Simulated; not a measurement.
# CHClSi: results and run times by method

CHClSi (SMILES [CH]=[Si+]Cl) has 4 atoms, and is taken here with a charge of +1 and with spin multiplicity 2. A run at the CCSD(T)/def2-TZVP level (111 basis functions) finished in 29 s, on 1 thread of an Arm Neoverse V2. Every run below took under a minute.

Neighbour distances: Si–Cl 1.97 Å, Si–C 1.77 Å, C–H 1.10 Å. Single points, computed with an electronic-structure code. Settings: unrestricted. Each one ran with 1 thread of an Arm Neoverse V2.
- PBE0 (def2-TZVPD, 135 functions; also forces): 27 s; energy −787.68732 hartree
- CCSD(T) (def2-TZVP, 111 functions; 11 frozen orbitals): 29 s; energy −786.97798 hartree, correlation energy −0.41901 hartree

No ratio is drawn from the two times, since the runs differ in settings. ⟨S²⟩ of the unrestricted determinant reaches 1.58, against 0.75 for a pure spin state. The T1 diagnostic reaches 0.050, so coupled cluster is less dependable here than usual.

Another geometry was used too. Neighbour distances: Si–Cl 1.90 Å, Si–C 1.73 Å, C–H 1.09 Å. Single point, run with an electronic-structure code. Settings: def2-SVP (55 functions); unrestricted; no search from other starts. r²SCAN-D4 took 2.7 s on 1 thread of an Intel Xeon Platinum 8259CL (Cascade Lake). Result: energy −787.60642 hartree.

The CCSD(T)/def2-TZVP run was launched with `dft run input.yaml --threads 1 --pin off --max-ram 2610MiB --events-out events.jsonl --progress --plain --runs-dir runs`.

Each time is the wall time of a single run on a host shared with other jobs, which makes it rough. The times of the program are those of a development build of December 2026. Unless noted, its times include a search for a lower state from other starts. The results hold for the settings shown, and need not be converged.
